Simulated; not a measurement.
# How long does CCSD(T) take for C5H2N2OS?

C5H2N2OS (SMILES N#Cc1csc(C=O)n1) has 11 atoms, and is taken here as neutral and with spin multiplicity 1. A run at the CCSD(T)/def2-SVP level (140 basis functions) needed 59 s, on 2 threads of an Arm Neoverse V2. Every run below took under five minutes.

Neighbour distances include: C–S 1.71 to 1.76 Å, C–O 1.21 Å, C–N 1.16 to 1.37 Å, C–C 1.39 to 1.48 Å. Single points, run with an electronic-structure code. Each one ran with 2 threads of an Arm Neoverse V2.

| Method | Basis | Energy (hartree) | Correlation energy (hartree) | Wall time | Notes |
| --- | --- | --- | --- | --- | --- |
| MP2 | def2-TZVPP (318 functions) | −773.45798 | −1.54801 | 18 s | 13 frozen orbitals |
| CCSD(T) | def2-SVP (140 functions) | −772.67789 | −1.34175 | 59 s | 13 frozen orbitals |

No cost ratio is given, since the runs differ in settings.

Another geometry was used too. Neighbour distances include: C–S 1.70 to 1.76 Å, C–O 1.20 Å, C–N 1.14 to 1.35 Å, C–C 1.38 to 1.46 Å. Single point, computed with an electronic-structure code. Settings: def2-SVP (140 functions); no search from other starts. r²SCAN-D4 took 3.3 s on 2 threads of an Arm Neoverse V2. Result: energy −773.98081 hartree, HOMO–LUMO gap 3.16 eV.

The CCSD(T)/def2-SVP run was launched with `dft run input.yaml --threads 2 --pin off --max-ram 5220MiB --events-out events.jsonl --progress --plain --runs-dir runs`.

Each time is the wall time of a single run on a host shared with other jobs, which makes it rough. The times of the program are those of a development build of December 2026. Unless noted, its times include a search for a lower state from other starts. The results hold for the settings shown, and need not be converged.
